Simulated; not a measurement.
# CH8BN: results and run times by method

CH8BN has 11 atoms, and is taken here as neutral and with spin multiplicity 1. A geometry optimisation at the B3LYP-D4/6-31G* level (61 basis functions) took 51 s, on 1 thread of an Arm Neoverse V2.

Neighbour distances at the start include: B–N 1.40 Å, B–C 1.59 Å, N–H 1.01 Å, C–H 1.10 Å. No bond of normal length joins CH6BN and H2, which come within 2.11 Å. Geometry optimisation, computed with an electronic-structure code. Settings: 6-31G* (61 functions). B3LYP-D4 took 51 s on 1 thread of an Arm Neoverse V2. Result: energy −122.55225 hartree, dipole 1.63 D.

Neighbour distances at the start include: B–N 1.40 Å, B–C 1.59 Å, N–H 1.01 Å, C–H 1.10 Å. No bond of normal length joins CH6BN and H2, which come within 2.14 Å. Geometry optimisation, run with an electronic-structure code. Settings: 6-31G* (61 functions). r²SCAN-D4 took 65 s on 1 thread of an Arm Neoverse V1. Result: energy −122.44497 hartree, dipole 1.66 D.

The B3LYP-D4 run was launched with `dft run input.yaml --threads 1 --pin off --max-ram 2048MiB --backend cpu --events-out ev --progress --plain --runs-dir out`.

Times are wall-clock times, each measured once on a shared host, where other jobs can slow it. The program was a development build of December 2026, and later builds may differ in speed. Unless noted, its times include a search for a lower state from other starts. Results belong to these settings; their convergence is not shown here.
